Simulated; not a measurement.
# How long does RPA@PBE take for C2H3CuF3N?

C2H3CuF3N has 10 atoms, and is taken here with a charge of −1 and with spin multiplicity 2. A run at the RPA@PBE/def2-TZVPD level (306 basis functions) took 18 s, on 4 threads of an Arm Neoverse V2, building on an earlier run. Every run below took under a minute.

Neighbour distances: Cu–F 1.85 Å, C–N 1.17 Å, C–C 1.45 Å, C–H 1.11 Å. No bond of normal length joins CuF3 and C2H3N, which come within 2.22 Å. Single points, computed with an electronic-structure code. Settings: unrestricted; no search from other starts. Each run used 4 threads of an Arm Neoverse V2.

| Method | Basis | Energy (hartree) | Correlation energy (hartree) | Wall time | Notes |
| --- | --- | --- | --- | --- | --- |
| BLYP-D4 | def2-TZVPD (306 functions) | −2073.21045 | – | 8.0 s | started from an earlier run |
| PBE-D4 | def2-TZVPD (306 functions) | −2072.46835 | – | 7.0 s | started from an earlier run |
| r²SCAN-D4 | def2-TZVPD (306 functions) | −2072.94469 | – | 18 s | started from an earlier run; also forces |
| HF | 6-31G (87 functions) | −2068.99230 | – | 1.1 s |  |
| B3LYP-D4 | 6-31G (87 functions) | −2072.64472 | – | 3.8 s |  |
| LC-ωPBE | def2-TZVPD (306 functions) | −2072.68303 | – | 19 s | started from an earlier run |
| PBE0-D4 | def2-TZVPD (306 functions) | −2072.45952 | – | 51 s | started from an earlier run |
| MP2 | def2-TZVPD (306 functions) | −2071.19261 | −1.65166 | 25 s | 15 frozen orbitals; started from an earlier run |
| RPA@PBE | def2-TZVPD (306 functions) | −2071.87642 | −2.52457 | 18 s | 15 frozen orbitals; started from an earlier run |

At the same numerical settings on the same kind of machine, B3LYP-D4/6-31G took about 3.3 times as long as HF/6-31G. No ratio to HF/6-31G is drawn for the other higher levels, since the runs differ in settings.

The RPA@PBE/def2-TZVPD run was launched with `dft run in.yaml --threads 4 --pin off --events-out ev --progress --plain --max-ram 4787MiB`.

Times are wall-clock times, each measured once on a host shared with other jobs, which makes it rough. The program was a development build of December 2026, and later builds may differ in speed. Results belong to these settings; their convergence is not shown here.
